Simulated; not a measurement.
# What r²SCAN and CCSD(T) cost for C4H10OSi

C4H10OSi (SMILES C[Si](C)(C)C=O) has 16 atoms, and is taken here as neutral and with spin multiplicity 1. A run at the CCSD(T)/def2-SVP level (138 basis functions) needed 24 s, on 2 threads of an Intel Xeon Platinum 8375C (Ice Lake).

Neighbour distances: Si–C 1.88 to 1.94 Å, C–O 1.22 Å, C–H 1.10 to 1.14 Å. Single points, run with an electronic-structure code. Each one ran with 2 threads of an Intel Xeon Platinum 8375C (Ice Lake).
- MP2 (def2-TZVPP, 337 functions; 10 frozen orbitals): 14 s; energy −522.25080 hartree, correlation energy −1.04434 hartree
- CCSD(T) (def2-SVP, 138 functions; 10 frozen orbitals): 24 s; energy −521.77674 hartree, correlation energy −0.94156 hartree

No ratio is drawn from the two times, since the runs differ in settings.

Another geometry was used too. Neighbour distances: Si–C 1.90 to 1.94 Å, C–O 1.21 Å, C–H 1.09 to 1.11 Å. Single point, run with an electronic-structure code. Settings: def2-SVP (138 functions); no search from other starts. r²SCAN-D4 took 2.1 s on 2 threads of an Intel Xeon Platinum 8375C (Ice Lake). Result: energy −522.74118 hartree, HOMO–LUMO gap 3.19 eV.

The CCSD(T)/def2-SVP run was launched with `dft run input.yaml --threads 2 --pin off --max-ram 5220MiB --events-out events.jsonl --progress --plain --runs-dir runs`.

Each time is the wall time of a single run on a host shared with other jobs, which makes it rough. The times of the program are those of a development build of December 2026. Unless noted, its times include a search for a lower state from other starts. Results belong to these settings; their convergence is not shown here.
